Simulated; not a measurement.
# C4H10F3NTi at 3 levels of theory: results, times and hardware

C4H10F3NTi has 19 atoms, and is taken here with a charge of +1 and with spin multiplicity 2. A run at the PBE0-D4/def2-TZVP level (353 basis functions) needed 26 s, on 4 threads of an Arm Neoverse V2.

Neighbour distances include: Ti–F 1.75 to 1.76 Å, Ti–N 1.85 Å, Ti–C 2.77 Å, C–N 1.46 Å. Single points, computed with an electronic-structure code. Settings: def2-TZVP (353 functions); unrestricted; no search from other starts. Hardware for each run: 4 threads of an Arm Neoverse V2.

| Method | Energy (hartree) | Wall time | Notes |
| --- | --- | --- | --- |
| PBE-D4 | −1361.58855 | 14 s | started from an earlier run |
| revPBE-D4 | −1362.13916 | 15 s | started from an earlier run |
| PBE0-D4 | −1361.60171 | 26 s |  |

No ratio to PBE-D4 is drawn for PBE0-D4, since the runs differ in settings.

The PBE0-D4 run was launched with `dft run in.yaml --threads 4 --pin off --events-out ev --progress --plain --max-ram 4787MiB`.

Each time is the wall time of a single run on a host shared with other jobs, which makes it rough. The times of the program are those of a development build of December 2026. Results belong to these settings; their convergence is not shown here.
